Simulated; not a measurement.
# Ge2P: results and run times by method

Ge2P has 3 atoms, and is taken here as neutral and with spin multiplicity 4, which need not be its ground state. A run at the CCSDT(Q)/cc-pVTZ level (120 basis functions) took 2.5 min, on one NVIDIA H100 GPU and 2 threads of an AMD EPYC 7R13 (Zen 3).

Neighbour distances: Ge–Ge 2.63 Å, Ge–P 2.23 Å. Single points, run with an electronic-structure code. Settings: unrestricted.

| Method | Basis | Energy (hartree) | Correlation energy (hartree) | Wall time | Hardware | Notes |
| --- | --- | --- | --- | --- | --- | --- |
| PBE | cc-pVTZ (120 functions) | −4494.58885 | – | 59 s | 1 × NVIDIA H100 + 2 threads, AMD EPYC 7R13 (Zen 3) |  |
| r²SCAN | cc-pVTZ (120 functions) | −4495.32047 | – | 70 s | 1 × NVIDIA H100 + 2 threads, AMD EPYC 7R13 (Zen 3) |  |
| HF | cc-pVTZ (120 functions) | −4491.49788 | – | 47 s | 1 thread, AMD EPYC 7R13 (Zen 3) |  |
| HSE06 | cc-pVTZ (120 functions) | −4494.71005 | – | 29 s | 1 × NVIDIA H100 + 2 threads, AMD EPYC 7R13 (Zen 3) |  |
| PBE0 | cc-pVTZ (120 functions) | −4494.71458 | – | 25 s | 1 × NVIDIA H100 + 2 threads, AMD EPYC 7R13 (Zen 3) |  |
| ωB97M-V | cc-pVTZ (120 functions) | −4495.11552 | – | 20 s | 1 × NVIDIA H100 + 2 threads, AMD EPYC 7R13 (Zen 3) |  |
| B2PLYP | cc-pVTZ (120 functions) | −4494.41732 | – | 29 s | 1 × NVIDIA H100 + 2 threads, AMD EPYC 7R13 (Zen 3) | 33 frozen orbitals |
| MP2 | cc-pVDZ (72 functions) | −4491.57266 | −0.23063 | 63 s | 1 thread, Arm Neoverse V1 | 33 frozen orbitals |
| RPA@PBE | cc-pVTZ (120 functions) | −4491.97652 | −0.54819 | 15 s | 1 × NVIDIA H100 + 2 threads, AMD EPYC 7R13 (Zen 3) | 33 frozen orbitals |
| CCSD(T) | cc-pVTZ (120 functions) | −4491.83890 | −0.34102 | 1.8 min | 1 × NVIDIA H100 + 2 threads, AMD EPYC 7R13 (Zen 3) | 33 frozen orbitals |
| CCSDT(Q) | cc-pVTZ (120 functions) | −4491.84335 | −0.34546 | 2.5 min | 1 × NVIDIA H100 + 2 threads, AMD EPYC 7R13 (Zen 3) | 33 frozen orbitals |

No ratio to PBE/cc-pVTZ is drawn for the higher levels, because of different hardware or settings or searches for a lower state. ⟨S²⟩ of the unrestricted determinant reaches 3.91, against 3.75 for a pure spin state. CCSDT(Q)/cc-pVTZ lies 4.45 millihartree below CCSD(T)/cc-pVTZ. The T1 diagnostic reaches 0.064, so coupled cluster is less dependable here than usual.

The CCSDT(Q)/cc-pVTZ run was launched with `dft run in.yaml --threads 2 --pin off --events-out ev --progress --plain --max-ram 24576MiB --backend cuda --devices 0, --max-vram 18GiB`.

Times are wall-clock times, each measured once on a shared host, where other jobs can slow it. Other jobs may have used the GPU too. The times of the program are those of a development build of December 2026. Unless noted, its times include a search for a lower state from other starts. The results hold for the settings shown, and need not be converged.
